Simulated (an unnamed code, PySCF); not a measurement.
# Timings for SnSiH3OCl: SVWN5, CCSD(T) and more

SnSiH3OCl (SMILES [SiH3][O][Sn][Cl]) has 7 atoms, and is taken here as neutral and with spin multiplicity 1. A run at the CCSD(T)/def2-SVP level (91 basis functions) finished in 29 s in the unnamed code, on 1 thread of an Arm Neoverse V1.

Neighbour distances: Sn–Cl 2.38 Å, Sn–O 1.96 Å, Si–O 1.64 Å, Si–H 1.49 Å. Single points, run with the unnamed code. Settings: def2-SVP (91 functions); core potential. Hardware for each run: 1 thread of an Arm Neoverse V1.

| Method | Energy (hartree) | Correlation energy (hartree) | HOMO–LUMO gap (eV) | Wall time | Notes |
| --- | --- | --- | --- | --- | --- |
| SVWN5 | −1037.30543 | – | 3.48 | 5.4 s |  |
| revPBE | −1040.70662 | – | 3.57 | 8.1 s |  |
| r²SCAN | −1040.82318 | – | 3.91 | 16 s |  |
| HF | −1038.21459 | – | 10.33 | 3.6 s |  |
| B3LYP | −1040.94468 | – | 4.91 | 9.6 s |  |
| PBE0 | −1040.48199 | – | 5.33 | 11 s |  |
| ωB97M-V | −1040.71787 | – | 9.18 | 1.7 min |  |
| B2PLYP | −1040.22024 | – | – | 15 s | 15 frozen orbitals |
| MP2 | −1038.71818 | −0.50359 | – | 4.5 s | 15 frozen orbitals |
| RPA@PBE | −1039.00490 | −0.84499 | – | 15 s | 15 frozen orbitals |
| CCSD(T) | −1038.77425 | −0.55966 | – | 29 s | 15 frozen orbitals |

With matching settings and hardware, ωB97M-V took about 19 times as long as SVWN5, B2PLYP about 2.8 times and MP2 about 0.83 times. A ratio under one can come from fewer iterations or a quieter host. No ratio to SVWN5 is drawn for RPA@PBE or CCSD(T), because of different settings or searches for a lower state. MP2 gives 90 % of the correlation energy of CCSD(T).

The geometry is the same as above. Single points, run with PySCF 2.14.0. Hardware for each run: 1 thread of an Intel Xeon at 2.5 GHz (Skylake/Cascade Lake).

| Method | Basis | Energy (hartree) | Correlation energy (hartree) | HOMO–LUMO gap (eV) | Dipole (D) | Notes |
| --- | --- | --- | --- | --- | --- | --- |
| TPSS | def2-SVP (91 functions) | −1040.81008 | – | 3.69 | 2.54 | core potential; also forces |
| HF | def2-SVP (91 functions) | −1038.21459 | – | 10.33 | 2.93 | core potential; also forces |
| PBE0 | def2-SVP (91 functions) | −1040.48199 | – | 5.33 | 2.68 | core potential; also forces |
| B2PLYP | def2-TZVP (173 functions) | −1040.70011 | – | – | – | 15 frozen orbitals; core potential |
| MP2 | STO-3G (53 functions) | −6779.28444 | −0.11816 | – | – | 29 frozen orbitals; also forces |

The CCSD(T)/def2-SVP run was launched with `dft run molecule.yaml --threads 1 --pin off --max-ram 2610MiB --events-out events.jsonl --progress --plain --runs-dir runs`.

Times are wall-clock times, each measured once on a host shared with other jobs, which makes it rough. The unnamed code was a development build of December 2026, and later builds may differ in speed. Unless noted, its times include a search for a lower state from other starts. The results hold for the settings shown, and need not be converged.
